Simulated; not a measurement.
# What PBE and PBE0 cost for CH3BrCd

CH3BrCd has 6 atoms, and is taken here with a charge of +1 and with spin multiplicity 2. A run at the PBE0-D4/def2-TZVP level (137 basis functions) took 7.0 s, on 4 threads of an Intel Xeon Platinum 8488C (Sapphire Rapids), building on an earlier run.

Neighbour distances: Cd–Br 2.43 Å, Cd–C 2.10 Å, C–H 1.09 Å. Single points, computed with an electronic-structure code. Settings: def2-TZVP (137 functions); unrestricted; no search from other starts; core potential; started from an earlier run. Each run used 4 threads of an Intel Xeon Platinum 8488C (Sapphire Rapids).
- PBE-D4: 12 s; energy −2781.09992 hartree
- r²SCAN-D4: 12 s; energy −2781.55326 hartree
- PBE0-D4: 7.0 s; energy −2781.17884 hartree

No ratio to PBE-D4 is drawn for r²SCAN-D4 or PBE0-D4, because of a start from an earlier run.

The PBE0-D4 run was launched with `dft run in.yaml --threads 4 --pin off --events-out ev --progress --plain --max-ram 3916MiB`.

Times are wall-clock times, each measured once on a shared host, where other jobs can slow it. The program was a development build of December 2026, and later builds may differ in speed. Results belong to these settings; their convergence is not shown here.
